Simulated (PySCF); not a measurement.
# C4H10NP at 2 levels of theory: results, times and hardware

C4H10NP has 16 atoms, and is taken here as neutral and with spin multiplicity 1. An NMR calculation at the PBE0/pcSseg-1 level (159 basis functions) finished in 18 s in PySCF, on 1 thread of an Arm Neoverse V1.

Neighbour distances include: P–N 1.54 Å, C–P 1.76 to 1.98 Å, C–C 1.48 to 1.55 Å, N–H 1.08 Å. No bond of normal length joins C4H8NP, H and H, which come within 1.40 Å. TDDFT calculation with polarisability, run with PySCF 2.14.0 (with in-house routines). Settings: def2-SVPD (204 functions); density fitting. CAM-B3LYP (5 singlets and 2 triplets) took 30 s on 1 thread of an Arm Neoverse V1. Result: lowest singlet excitation 4.61 eV, HOMO–LUMO gap 8.21 eV.

The geometry is the same as above. NMR calculation with field gradients, run with PySCF 2.14.0 (with in-house routines). Settings: pcSseg-1 (159 functions); density fitting. PBE0 took 18 s on 1 thread of an Arm Neoverse V1. Result: mean C shielding 150.2 ppm, mean H shielding 27.56 ppm, HOMO–LUMO gap 5.88 eV.

Each time is the wall time of a single run on a shared host, where other jobs can slow it. The results hold for the settings shown, and need not be converged.
